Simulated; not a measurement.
# How long does PBE0 take for TiBr3Cl?

TiBr3Cl (SMILES [Cl][Ti]([Br])([Br])[Br]) has 5 atoms, and is taken here as neutral and with spin multiplicity 3, which need not be its ground state. A run at the PBE0/def2-SVPD level (184 basis functions) needed 2.7 min, on 2 threads of an Intel Xeon 6975P-C (Granite Rapids).

Neighbour distances: Ti–Br 2.44 Å, Ti–Cl 2.14 Å. Single points, computed with an electronic-structure code. Settings: unrestricted. Each one ran with 2 threads of an Intel Xeon 6975P-C (Granite Rapids).
- r²SCAN-D4 (def2-SVP, 145 functions; no search from other starts): 15 s; energy −9031.05652 hartree
- HF (STO-3G, 81 functions): 37 s; energy −8928.60728 hartree

No cost ratio is given, since the runs differ in settings.

Another geometry was used too. Neighbour distances: Ti–Br 2.31 Å, Ti–Cl 2.15 Å. Single point, run with an electronic-structure code. Settings: def2-SVPD (184 functions); unrestricted. PBE0 took 2.7 min on 2 threads of an Intel Xeon 6975P-C (Granite Rapids). Result: energy −9029.87226 hartree.

The PBE0/def2-SVPD run was launched with `dft run input.yaml --threads 2 --pin off --max-ram 6090MiB --events-out events.jsonl --progress --plain --runs-dir runs`.

Times are wall-clock times, each measured once on a host shared with other jobs, which makes it rough. The program was a development build of December 2026, and later builds may differ in speed. Unless noted, its times include a search for a lower state from other starts. The results hold for the settings shown, and need not be converged.
